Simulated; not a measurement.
What HF and r²SCAN cost for CH4AlN

CH4AlN has 7 atoms, and is taken here as neutral and with spin multiplicity 1. A run at the r²SCAN-D4/def2-SVP level (66 basis functions) took 2.5 s, on 1 thread of an Intel Xeon at 2.5 GHz (Skylake/Cascade Lake). Every run below took under ten seconds.

Neighbour distances: Al–C 2.12 Å, C–N 1.15 Å, Al–H 1.55 to 1.57 Å, N–H 1.00 Å. Single points, run with an electronic-structure code. Each one ran with 1 thread of an Intel Xeon at 2.5 GHz (Skylake/Cascade Lake).

Method     Basis                    Energy (hartree)  Wall time  Notes
r²SCAN-D4  def2-SVP (66 functions)  −337.38232        2.5 s      no search from other starts
HF         STO-3G (23 functions)    −332.38311        0.27 s

No ratio is drawn from the two times, since the runs differ in settings.

The r²SCAN-D4/def2-SVP run was launched with:
    dft run input.yaml --threads 1 --pin off --max-ram 2610MiB --events-out events.jsonl --progress --plain --runs-dir runs

Times are wall-clock times, each measured once on a host shared with other jobs, which makes it rough. The times of the program are those of a development build of December 2026. Unless noted, its times include a search for a lower state from other starts. Results belong to these settings; their convergence is not shown here.
